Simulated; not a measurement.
# The cost of calculations on TbN6H18

TbN6H18 has 25 atoms, and is taken here with a charge of +3 and with spin multiplicity 7, which need not be its ground state. A run at the MP2/def2-SVP level (252 basis functions) finished in 64 s, on 4 threads of an Arm Neoverse V1, building on an earlier run. Every run below took under ten minutes.

Neighbour distances: Tb–N 2.50 Å, N–H 1.03 Å. Single points, computed with an electronic-structure code. Settings: unrestricted; no search from other starts; core potential; started from an earlier run. Hardware for each run: 4 threads of an Arm Neoverse V1.

| Method | Basis | Energy (hartree) | Correlation energy (hartree) | Wall time | Notes |
| --- | --- | --- | --- | --- | --- |
| PBE-D4 | def2-SVP (252 functions) | −1161.54961 | – | 40 s |  |
| r²SCAN-D4 | def2-TZVP (387 functions) | −1161.94657 | – | 3.6 min | also forces |
| B3LYP-D4 | def2-TZVP (387 functions) | −1162.40982 | – | 5.3 min |  |
| PBE0-D4 | def2-SVP (252 functions) | −1161.45272 | – | 77 s |  |
| MP2 | def2-SVP (252 functions) | −1159.40393 | −1.97596 | 64 s | 10 frozen orbitals |

No ratio to PBE-D4/def2-SVP is drawn for the higher levels, because of different settings or a start from an earlier run.

The MP2/def2-SVP run was launched with `dft run in.yaml --threads 4 --pin off --events-out ev --progress --plain --max-ram 6963MiB`.

Times are wall-clock times, each measured once on a shared host, where other jobs can slow it. The program was a development build of December 2026, and later builds may differ in speed. The results hold for the settings shown, and need not be converged.
